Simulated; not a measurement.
# How long does CCSD(T) take for CH8N3Ta?

CH8N3Ta (SMILES [CH3][Ta](=[NH])([NH2])[NH2]) has 13 atoms, and is taken here as neutral and with spin multiplicity 1. A run at the CCSD(T)/def2-TZVPP level (292 basis functions) finished in 20 min, on 4 threads of an Arm Neoverse V1.

Neighbour distances: Ta–N 1.77 to 1.99 Å, Ta–C 2.18 Å, N–H 1.01 Å, C–H 1.09 to 1.10 Å. Single points, computed with an electronic-structure code. Settings: core potential. Each one ran with 4 threads of an Arm Neoverse V1.

| Method | Basis | Energy (hartree) | Correlation energy (hartree) | HOMO–LUMO gap (eV) | Dipole (D) | Wall time | Notes |
| --- | --- | --- | --- | --- | --- | --- | --- |
| BLYP-D4 | def2-TZVPP (292 functions) | −264.33831 | – | 4.78 | – | 3.1 s |  |
| revPBE-D4 | def2-TZVPP (292 functions) | −264.43492 | – | 4.82 | – | 3.0 s |  |
| B97M-V | def2-TZVPP (292 functions) | −264.38227 | – | 5.36 | – | 16 s |  |
| r²SCAN-D4 | def2-TZVPP (292 functions) | −264.32449 | – | 5.26 | 2.26 | 7.5 s | also forces |
| HSE06-D4 | def2-TZVPP (292 functions) | −264.14367 | – | 6.23 | – | 5.0 s |  |
| PBE0-D4 | def2-TZVPP (292 functions) | −264.15632 | – | 7.02 | – | 4.6 s |  |
| r²SCANh-D4 | def2-TZVPP (292 functions) | −264.28898 | – | 6.08 | – | 8.0 s |  |
| PBE-QIDH | def2-TZVPP (292 functions) | −264.03200 | – | – | – | 9.5 s | 4 frozen orbitals |
| MP2 | def2-QZVPP (549 functions) | −263.82247 | −1.35429 | – | – | 30 s | 4 frozen orbitals |
| RPA@PBE | def2-TZVPP (292 functions) | −264.30103 | −1.91570 | – | – | 9.5 s | 4 frozen orbitals |
| CCSD(T) | def2-TZVPP (292 functions) | −263.76996 | −1.31308 | – | – | 20 min | 4 frozen orbitals |

With matching settings and hardware, PBE-QIDH/def2-TZVPP took about 3.1 times as long as BLYP-D4/def2-TZVPP, RPA@PBE/def2-TZVPP about 3.1 times and CCSD(T)/def2-TZVPP about 390 times. No ratio to BLYP-D4/def2-TZVPP is drawn for r²SCAN-D4/def2-TZVPP or MP2/def2-QZVPP, since the runs differ in settings.

The CCSD(T)/def2-TZVPP run was launched with `dft run in.yaml --threads 4 --pin off --events-out ev --progress --plain --max-ram 11315MiB`.

Each time is the wall time of a single run on a shared host, where other jobs can slow it. The times of the program are those of a development build of December 2026. Unless noted, its times include a search for a lower state from other starts. The results hold for the settings shown, and need not be converged.
